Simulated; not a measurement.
# BSnH2Cl: results and run times by method

BSnH2Cl has 5 atoms, and is taken here as neutral and with spin multiplicity 1. A run at the r²SCAN-D4/def2-SVP level (68 basis functions) needed 3.3 s, on 1 thread of an Intel Xeon at 2.5 GHz (Skylake/Cascade Lake). Every run below took under ten seconds.

Neighbour distances include: Sn–Cl 2.68 Å, B–Sn 2.30 Å, B–Cl 1.73 Å, Sn–H 1.80 Å. Single points, run with an electronic-structure code. Hardware for each run: 1 thread of an Intel Xeon at 2.5 GHz (Skylake/Cascade Lake).
- r²SCAN-D4 (def2-SVP, 68 functions; no search from other starts; core potential): 3.3 s; energy −700.38840 hartree, HOMO–LUMO gap 3.11 eV
- HF (STO-3G, 43 functions): 1.4 s; energy −6443.35308 hartree

No ratio is drawn from the two times, since the runs differ in settings.

The r²SCAN-D4/def2-SVP run was launched with `dft run input.yaml --threads 1 --pin off --max-ram 2610MiB --events-out events.jsonl --progress --plain --runs-dir runs`.

Times are wall-clock times, each measured once on a shared host, where other jobs can slow it. The program was a development build of December 2026, and later builds may differ in speed. Unless noted, its times include a search for a lower state from other starts. Results belong to these settings; their convergence is not shown here.
